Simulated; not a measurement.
# CH2Ge: results and run times by method

CH2Ge has 4 atoms, and is taken here as neutral and with spin multiplicity 5, which need not be its ground state. A run at the CCSDT(Q)/cc-pVDZ level (51 basis functions) needed 12 s, on 1 thread of an Intel Xeon Platinum 8488C (Sapphire Rapids). Every run below took under a minute.

Neighbour distances: Ge–C 1.90 Å, Ge–H 1.55 Å. Single points, run with an electronic-structure code.

| Method | Basis | Energy (hartree) | Correlation energy (hartree) | Wall time | Hardware | Notes |
| --- | --- | --- | --- | --- | --- | --- |
| PBE | cc-pVDZ (51 functions) | −2115.60212 | – | 0.81 s | 1 thread, Intel Xeon Platinum 8488C (Sapphire Rapids) | unrestricted |
| r²SCAN | cc-pVDZ (51 functions) | −2115.95335 | – | 1.9 s | 1 thread, Intel Xeon Platinum 8488C (Sapphire Rapids) | unrestricted |
| HF | cc-pVDZ (51 functions) | −2114.14978 | – | 0.69 s | 1 thread, Intel Xeon Platinum 8488C (Sapphire Rapids) | unrestricted |
| B3LYP | cc-pVDZ (51 functions) | −2116.01945 | – | 1.4 s | 1 thread, Intel Xeon Platinum 8488C (Sapphire Rapids) | unrestricted |
| PBE0 | cc-pVDZ (51 functions) | −2115.66875 | – | 1.8 s | 1 thread, Intel Xeon Platinum 8488C (Sapphire Rapids) | unrestricted |
| ωB97M-V | cc-pVDZ (51 functions) | −2115.83489 | – | 5.5 s | 1 thread, Intel Xeon Platinum 8488C (Sapphire Rapids) | unrestricted |
| B2PLYP | cc-pVDZ (51 functions) | −2115.51140 | – | 1.4 s | 1 thread, Intel Xeon Platinum 8488C (Sapphire Rapids) | 15 frozen orbitals; unrestricted |
| MP2 | cc-pVDZ (51 functions) | −2114.28502 | −0.13966 | 1.1 s | 1 thread, Intel Xeon Platinum 8488C (Sapphire Rapids) | 15 frozen orbitals; restricted open-shell; no search from other starts |
| RPA@PBE | cc-pVDZ (51 functions) | −2114.41605 | −0.29478 | 1.3 s | 1 thread, Intel Xeon Platinum 8488C (Sapphire Rapids) | 15 frozen orbitals; unrestricted |
| CCSD(T) | cc-pVDZ (51 functions) | −2114.32405 | −0.17428 | 2.6 s | 1 thread, Intel Xeon Platinum 8488C (Sapphire Rapids) | 15 frozen orbitals; unrestricted |
| CCSD(T) | def2-TZVPP (107 functions) | −2114.40383 | −0.21608 | 3.6 s | 1 × NVIDIA H100 + 2 threads, AMD EPYC 7R13 (Zen 3) | 15 frozen orbitals; restricted open-shell |
| CCSDT(Q) | cc-pVDZ (51 functions) | −2114.32530 | −0.17552 | 12 s | 1 thread, Intel Xeon Platinum 8488C (Sapphire Rapids) | 15 frozen orbitals; unrestricted |

No ratio to PBE/cc-pVDZ is drawn for the higher levels, because of different hardware or settings or searches for a lower state. CCSDT(Q)/cc-pVDZ lies 1.25 millihartree below CCSD(T)/cc-pVDZ.

The CCSDT(Q)/cc-pVDZ run was launched with `dft run in.yaml --threads 1 --pin off --events-out ev --progress --plain --max-ram 2393MiB`.

Each time is the wall time of a single run on a host shared with other jobs, which makes it rough. Other jobs may have used the GPU too. The times of the program are those of a development build of December 2026. Unless noted, its times include a search for a lower state from other starts. The results hold for the settings shown, and need not be converged.
